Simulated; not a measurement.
# How long does PBE0 take for CrCl3?

CrCl3 has 4 atoms, and is taken here with a charge of −1 and with spin multiplicity 5, which need not be its ground state. A run at the PBE0-D4/def2-TZVPD level (186 basis functions) needed 35 s, on 2 threads of an AMD EPYC 7R43 (Zen 3), building on an earlier run.

Neighbour distances: Cr–Cl 2.14 Å. Single points, run with an electronic-structure code. Settings: def2-TZVPD (186 functions); unrestricted; no search from other starts; started from an earlier run. Hardware for each run: 2 threads of an AMD EPYC 7R43 (Zen 3).
- PBE-D4: 19 s; energy −2424.59171 hartree
- r²SCAN-D4: 63 s; energy −2425.27536 hartree
- PBE0-D4: 35 s; energy −2424.72081 hartree

No ratio to PBE-D4 is drawn for r²SCAN-D4 or PBE0-D4, because of a start from an earlier run. The highest filled level lies above zero in at least one run, where the extra charge is then held only by the finite basis.

The PBE0-D4 run was launched with `dft run in.yaml --threads 2 --pin off --events-out ev --progress --plain --max-ram 4352MiB`.

Each time is the wall time of a single run on a shared host, where other jobs can slow it. The times of the program are those of a development build of December 2026. The results hold for the settings shown, and need not be converged.
